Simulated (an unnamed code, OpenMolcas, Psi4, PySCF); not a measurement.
Timings for SiF3: PBE, CCSD(T) and more

SiF3 has 4 atoms, and is taken here with a charge of −1 and with spin multiplicity 1. A run at the CCSD(T)/aug-cc-pVDZ level (96 basis functions) needed 33 s in the unnamed code, on 1 thread of an Arm Neoverse V1.

Neighbour distances: Si–F 1.58 Å. Single points, run with the unnamed code.

Method    Basis                       Energy (hartree)  Correlation energy (hartree)  HOMO–LUMO gap (eV)  Wall time  Hardware                                        Notes
PBE       aug-cc-pVDZ (96 functions)  −588.80462        –                             2.44                6.3 s      1 thread, Arm Neoverse V1
revPBE    aug-cc-pVDZ (96 functions)  −589.06379        –                             2.36                6.6 s      1 thread, Arm Neoverse V1
r²SCAN    aug-cc-pVDZ (96 functions)  −589.08492        –                             2.89                14 s       1 thread, Arm Neoverse V1
HF        aug-cc-pVDZ (96 functions)  −587.44748        –                             6.75                3.3 s      1 thread, Arm Neoverse V1
HSE06     aug-cc-pVDZ (96 functions)  −588.81171        –                             3.02                7.8 s      1 thread, Arm Neoverse V1
PBE0      aug-cc-pVDZ (96 functions)  −588.82971        –                             3.67                7.8 s      1 thread, Arm Neoverse V1
ωB97M-V   aug-cc-pVDZ (96 functions)  −589.16109        –                             6.19                62 s       1 thread, Arm Neoverse V1
PBE-QIDH  aug-cc-pVDZ (96 functions)  −588.65981        –                             –                   11 s       1 thread, Arm Neoverse V1                       8 frozen orbitals
MP2       aug-cc-pVDZ (96 functions)  −588.16455        −0.71707                      –                   3.9 s      1 thread, Arm Neoverse V1                       8 frozen orbitals
RPA@PBE   aug-cc-pVDZ (96 functions)  −588.45593        −1.05386                      –                   11 s       1 thread, Arm Neoverse V1                       8 frozen orbitals
CCSD(T)   aug-cc-pVDZ (96 functions)  −588.19244        −0.74496                      –                   33 s       1 thread, Arm Neoverse V1                       8 frozen orbitals
CCSDT     STO-3G (24 functions)       −579.60468        −0.07082                      –                   1.1 s      1 thread, Intel Xeon Platinum 8375C (Ice Lake)  8 frozen orbitals
CCSDT(Q)  STO-3G (24 functions)       −579.60483        −0.07096                      –                   0.93 s     1 thread, Intel Xeon Platinum 8375C (Ice Lake)  8 frozen orbitals
CCSDTQ    STO-3G (24 functions)       −579.60480        −0.07093                      –                   21 s       1 thread, Intel Xeon Platinum 8375C (Ice Lake)  8 frozen orbitals
full CI   STO-3G (24 functions)       −579.60479        –                             –                   0.89 s     1 thread, Intel Xeon Platinum 8375C (Ice Lake)  8 frozen orbitals

With matching settings and hardware, PBE-QIDH/aug-cc-pVDZ took about 1.8 times as long as PBE/aug-cc-pVDZ, MP2/aug-cc-pVDZ about 0.62 times and RPA@PBE/aug-cc-pVDZ about 1.7 times. A ratio under one can come from fewer iterations or a quieter host. No ratio to PBE/aug-cc-pVDZ is drawn for some of the others, since the runs differ in hardware or settings. The highest filled level lies above zero in at least one run, where the extra charge is then held only by the finite basis. MP2/aug-cc-pVDZ gives 96 % of the correlation energy of CCSD(T)/aug-cc-pVDZ.

The geometry is the same as above. Single points, run with Psi4 1.11. Settings: aug-cc-pVDZ (96 functions). Each one ran with 1 thread of an Intel Xeon at 2.5 GHz (Skylake/Cascade Lake).

Method      Energy (hartree)  Correlation energy (hartree)  HOMO–LUMO gap (eV)  Notes
PBE         −588.80462        –                             2.44                also forces
TPSS        −589.26978        –                             2.52                also forces
HF          −587.44748        –                             6.75                also forces
M06-2X      −589.12039        –                             4.63                also forces
DSD-PBEP86  −588.50941        –                             –                   8 frozen orbitals; density fitting for correlation
MP2         −588.16455        −0.71707                      –                   8 frozen orbitals
MP3         −588.16318        −0.71570                      –                   8 frozen orbitals
CCSD        −588.17436        −0.72688                      –                   8 frozen orbitals

The highest filled level lies above zero in at least one run, where the extra charge is then held only by the finite basis. MP2 gives 99 % of the correlation energy of CCSD.

The geometry is the same as above. Single points, computed with PySCF 2.14.0. Settings: aug-cc-pVDZ (96 functions). Hardware for each run: 1 thread of an Arm Neoverse V1.

Method   Energy (hartree)  Correlation energy (hartree)  HOMO–LUMO gap (eV)  Notes
PBE      −588.80462        –                             2.44
r²SCAN   −589.08492        –                             2.89
B3LYP    −589.25634        –                             3.41
B2PLYP   −588.92248        –                             –                   8 frozen orbitals
CCSD(T)  −588.19244        −0.74496                      –                   8 frozen orbitals

The highest filled level lies above zero in at least one run, where the extra charge is then held only by the finite basis.

The geometry is the same as above. Single points, computed with OpenMolcas 26.06. Settings: aug-cc-pVDZ (96 functions). Each one ran with 1 thread of an Arm Neoverse V1.

Method   Energy (hartree)  Correlation energy (hartree)  HOMO–LUMO gap (eV)  Notes
PBE      −588.80462        –                             2.44
r²SCAN   −589.08493        –                             2.89
HF       −587.44748        –                             6.75
PBE0     −588.82971        –                             3.67
B2PLYP   −588.92248        –                             –                   8 frozen orbitals
MP2      −588.16455        −0.71707                      –                   8 frozen orbitals
CCSD(T)  −588.19244        −0.74496                      –                   8 frozen orbitals; Cholesky decomposition

The highest filled level lies above zero in at least one run, where the extra charge is then held only by the finite basis.

The CCSD(T)/aug-cc-pVDZ (unnamed code) run was launched with:
    dft run in.yaml --threads 1 --pin off --max-ram 3480MiB --events-out events.jsonl --progress --plain --runs-dir runs

Times are wall-clock times, each measured once on a shared host, where other jobs can slow it. The unnamed code was a development build of December 2026, and later builds may differ in speed. Unless noted, its times include a search for a lower state from other starts. The results hold for the settings shown, and need not be converged.
